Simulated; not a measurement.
# How long does r²SCAN take for C6H12Si?

C6H12Si (SMILES CC#CC[SiH2]CC) has 19 atoms, and is taken here as neutral and with spin multiplicity 1. A run at the r²SCAN-D4/def2-SVP level (162 basis functions) needed 2.2 s, on 4 threads of an Arm Neoverse V1.

Neighbour distances: Si–C 1.90 to 1.91 Å, C–C 1.20 to 1.52 Å, Si–H 1.47 Å, C–H 1.09 Å. Single points, computed with an electronic-structure code. Hardware for each run: 4 threads of an Arm Neoverse V1.
- r²SCAN-D4 (def2-SVP, 162 functions; no search from other starts): 2.2 s; energy −524.86013 hartree
- HF (STO-3G, 51 functions): 0.22 s; energy −516.99021 hartree

No ratio is drawn from the two times, since the runs differ in settings.

The r²SCAN-D4/def2-SVP run was launched with `dft run input.yaml --threads 4 --pin off --max-ram 7830MiB --events-out events.jsonl --progress --plain --runs-dir runs`.

Times are wall-clock times, each measured once on a host shared with other jobs, which makes it rough. The times of the program are those of a development build of December 2026. Unless noted, its times include a search for a lower state from other starts. The results hold for the settings shown, and need not be converged.
